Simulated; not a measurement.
# Timings for Si2NHF: HF and r²SCAN

Si2NHF has 5 atoms, and is taken here with a charge of −1 and with spin multiplicity 1. A run at the r²SCAN-D4/def2-SVPD level (99 basis functions) finished in 1.3 s, on 1 thread of an Intel Xeon 6975P-C (Granite Rapids). Every run below took under ten seconds.

Neighbour distances: Si–Si 2.24 Å, Si–F 1.72 Å, Si–N 1.58 Å. No bond of normal length joins Si2NF and H, which come within 1.86 Å. Single points, computed with an electronic-structure code. Each one ran with 1 thread of an Intel Xeon 6975P-C (Granite Rapids).

| Method | Basis | Energy (hartree) | HOMO–LUMO gap (eV) | Wall time | Notes |
| --- | --- | --- | --- | --- | --- |
| r²SCAN-D4 | def2-SVPD (99 functions) | −733.75839 | 2.56 | 1.3 s | no search from other starts |
| HF | STO-3G (29 functions) | −723.23946 | – | 0.10 s |  |

No cost ratio is given, since the runs differ in settings.

The r²SCAN-D4/def2-SVPD run was launched with `dft run input.yaml --threads 1 --pin off --max-ram 2610MiB --events-out events.jsonl --progress --plain --runs-dir runs`.

Times are wall-clock times, each measured once on a shared host, where other jobs can slow it. The times of the program are those of a development build of December 2026. Unless noted, its times include a search for a lower state from other starts. Results belong to these settings; their convergence is not shown here.
